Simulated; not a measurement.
# CH6AlOSn at 2 levels of theory: results, times and hardware

CH6AlOSn (SMILES [CH3][SnH+][AlH][OH]) has 10 atoms, and is taken here with a charge of +1 and with spin multiplicity 1. A run at the r²SCAN-D4/def2-SVP level (102 basis functions) took 2.9 s, on 2 threads of an Intel Xeon at 2.5 GHz (Skylake/Cascade Lake). Every run below took under ten seconds.

Neighbour distances include: Al–Sn 2.82 Å, Sn–C 2.20 Å, Al–O 1.62 Å, Sn–H 1.78 Å. Single points, computed with an electronic-structure code. Hardware for each run: 2 threads of an Intel Xeon at 2.5 GHz (Skylake/Cascade Lake).
- r²SCAN-D4 (def2-SVP, 102 functions; no search from other starts; core potential): 2.9 s; energy −573.25292 hartree
- HF (STO-3G, 52 functions): 1.5 s; energy −6316.92537 hartree

No ratio is drawn from the two times, since the runs differ in settings.

The r²SCAN-D4/def2-SVP run was launched with `dft run input.yaml --threads 2 --pin off --max-ram 4350MiB --events-out events.jsonl --progress --plain --runs-dir runs`.

Each time is the wall time of a single run on a shared host, where other jobs can slow it. The program was a development build of December 2026, and later builds may differ in speed. Unless noted, its times include a search for a lower state from other starts. Results belong to these settings; their convergence is not shown here.
